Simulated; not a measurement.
What HF and r²SCAN cost for GeSiHSBr

GeSiHSBr (SMILES S=[Si]=[GeH][Br]) has 5 atoms, and is taken here as neutral and with spin multiplicity 1. A run at the r²SCAN-D4/def2-SVP level (105 basis functions) took 7.8 s, on 1 thread of an AMD EPYC (Zen 3). Every run below took under ten seconds.

Neighbour distances: Ge–Br 2.39 Å, Ge–Si 2.57 Å, Si–S 1.99 Å, Ge–H 1.75 Å. Single points, computed with an electronic-structure code. Each one ran with 1 thread of an AMD EPYC (Zen 3).

Method     Basis                     Energy (hartree)  HOMO–LUMO gap (eV)  Wall time  Notes
r²SCAN-D4  def2-SVP (105 functions)  −5338.62715       2.72                7.8 s      no search from other starts
HF         STO-3G (55 functions)     −5275.72957       –                   2.0 s

No ratio is drawn from the two times, since the runs differ in settings.

The r²SCAN-D4/def2-SVP run was launched with:
    dft run input.yaml --threads 1 --pin off --max-ram 2610MiB --events-out events.jsonl --progress --plain --runs-dir runs

Times are wall-clock times, each measured once on a shared host, where other jobs can slow it. The times of the program are those of a development build of December 2026. Unless noted, its times include a search for a lower state from other starts. Results belong to these settings; their convergence is not shown here.
